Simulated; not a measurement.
# Timings for GeSiH5S: r²SCAN and PBE0

GeSiH5S (SMILES [S-][SiH2][GeH3]) has 8 atoms, and is taken here with a charge of −1 and with spin multiplicity 3, which need not be its ground state. A run at the PBE0/def2-TZVPD level (188 basis functions) needed 88 s, on 2 threads of an Intel Xeon at 2.5 GHz (Skylake/Cascade Lake). Every run below took under five minutes.

Neighbour distances: Ge–Si 2.41 Å, Si–S 2.05 Å, Ge–H 1.55 to 1.56 Å, Si–H 1.52 Å. Single point, computed with an electronic-structure code. Settings: def2-TZVPD (188 functions); unrestricted. PBE0 took 88 s on 2 threads of an Intel Xeon at 2.5 GHz (Skylake/Cascade Lake). Result: energy −2767.13737 hartree.

Another geometry was used too. Neighbour distances: Ge–Si 2.36 Å, Si–S 2.02 Å, Ge–H 1.53 to 1.54 Å, Si–H 1.48 Å. Single point, run with an electronic-structure code. Settings: def2-SVPD (129 functions); unrestricted; no search from other starts. r²SCAN-D4 took 12 s on 2 threads of an Intel Xeon at 2.5 GHz (Skylake/Cascade Lake). Result: energy −2767.09539 hartree.

The PBE0/def2-TZVPD run was launched with `dft run input.yaml --threads 2 --pin off --max-ram 4350MiB --events-out events.jsonl --progress --plain --runs-dir runs`.

Times are wall-clock times, each measured once on a host shared with other jobs, which makes it rough. The times of the program are those of a development build of December 2026. Unless noted, its times include a search for a lower state from other starts. The results hold for the settings shown, and need not be converged.
